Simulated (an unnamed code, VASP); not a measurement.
# What r²SCAN cost for Be2TaN3

The system is a crystal of composition Be2TaN3. A relaxation of cell and atoms at the r²SCAN+rVV10 level (6 atoms, 6×6×6 k mesh) finished in 30 min in VASP, with 1 MPI rank on an AMD EPYC (Zen 5).

Starting cell: 6 atoms, space group Cmmm, edges of 4.018, 4.018 and 3.464 Å, angles of 90°, 90° and 120.8°, 8.01 Å³ per atom. Relaxation of cell and atoms, run with VASP 6.6.1. Settings: plane waves to 660 eV with PAW (Be, N, Ta_pv); a 6×6×6 k mesh; no spin polarisation. r²SCAN+rVV10 took 30 min with 1 MPI rank on an AMD EPYC (Zen 5). Result: relaxed volume 8.13 Å³/atom, no gap.

The time of r²SCAN+rVV10 includes a first relaxation with PBE, which took 4.6 min.

Starting cell: 6 atoms, space group Cmmm, edges of 4.306, 4.306 and 3.456 Å, angles of 90°, 90° and 118.2°, 9.41 Å³ per atom. Relaxation of cell and atoms, run with the unnamed code. Settings: plane waves to 420 eV with PAW; a 6×6×6 k mesh; no spin polarisation. PBEsol result: relaxed volume 8.01 Å³/atom, no gap.

Each step of the r²SCAN+rVV10 run was launched with `mpirun -np 1 vasp_std > vasp.out`.

Each time is the wall time of a single run on a host shared with other jobs, which makes it rough. Results belong to these settings; their convergence is not shown here.
